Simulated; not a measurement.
# What PBE and r²SCAN cost for AlSi72N96

The system is a supercell of composition AlSi72N96. A run at the r²SCAN level (169 atoms, 1×1×1 k mesh) finished in 83 s, on 8 threads of an Arm Neoverse V2. Every run below took under five minutes.

Cell: 169 atoms, edges of 13.273, 13.273 and 11.705 Å, angles of 90°, 90° and 120°, 10.57 Å³ per atom. Single points with forces, computed with an electronic-structure code. Settings: spin-polarised; total moment held. Each run used 8 threads of an Arm Neoverse V2.
- PBE (plane waves to 420 eV with PAW (an earlier set); 1×1×1 shifted mesh): 97 s; gap 0.66 eV, largest force 0.047 eV/Å, net moment 1.00 μB
- r²SCAN (plane waves to 500 eV with PAW (an earlier set); 1×1×1 mesh): 83 s; gap 0.97 eV, largest force 0.085 eV/Å, net moment 1.00 μB

No cost ratio is given, since the runs differ in settings.

The r²SCAN run was launched with `dft run input.yaml --threads 8 --pin off --max-ram 19783MiB --backend cpu --events-out ev --progress --plain --runs-dir out`.

Times are wall-clock times, each measured once on a shared host, where other jobs can slow it. The times of the program are those of a development build of December 2026. With spin, its times can include a search for a lower state. Gaps lie between the cell's highest filled and lowest empty level on the k mesh. The results hold for the settings shown, and need not be converged.
